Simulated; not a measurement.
# Ga16P15N at 2 levels of theory: results, times and hardware

The system is a periodic cell of composition Ga16P15N. A run at the r²SCAN level (64 atoms, 1×1×1 shifted k mesh) needed 6.0 s, on one NVIDIA GB300 GPU and 8 threads of an Arm Neoverse V2. Every run below took under ten seconds.

Cell: 64 atoms, edges of 10.758 Å, angles of 90°, 19.45 Å³ per atom. Single point with forces, populations and analysis of states, run with an electronic-structure code. Settings: plane waves to 500 eV with PAW; a 1×1×1 shifted k mesh; no spin polarisation; symmetry off. r²SCAN took 6.0 s on one NVIDIA GB300 GPU and 8 threads of an Arm Neoverse V2. Result: gap 1.80 eV, largest force 0.045 eV/Å.

Starting cell: 64 atoms, edges of 10.764 Å, angles of 90°, 19.49 Å³ per atom. Relaxation of the atoms and part of the cell, computed with an electronic-structure code. Further output: populations. Settings: plane waves to 420 eV with PAW; a 1×1×1 shifted k mesh; no spin polarisation; symmetry off. PBEsol took 9.7 s on one NVIDIA GB300 GPU and 8 threads of an Arm Neoverse V2. Result: relaxed volume 19.45 Å³/atom, gap 1.42 eV.

The r²SCAN run was launched with `dft run in.yaml --threads 8 --pin off --max-ram 118750MiB --runs-dir r --events-out ev --progress --plain --backend cuda --devices 0,`.

Times are wall-clock times, each measured once on a shared host, where other jobs can slow it. Other jobs may have used the GPU too. The times of the program are those of a development build of December 2026. Gaps are read on the k mesh, which can miss the band edges. The results hold for the settings shown, and need not be converged.
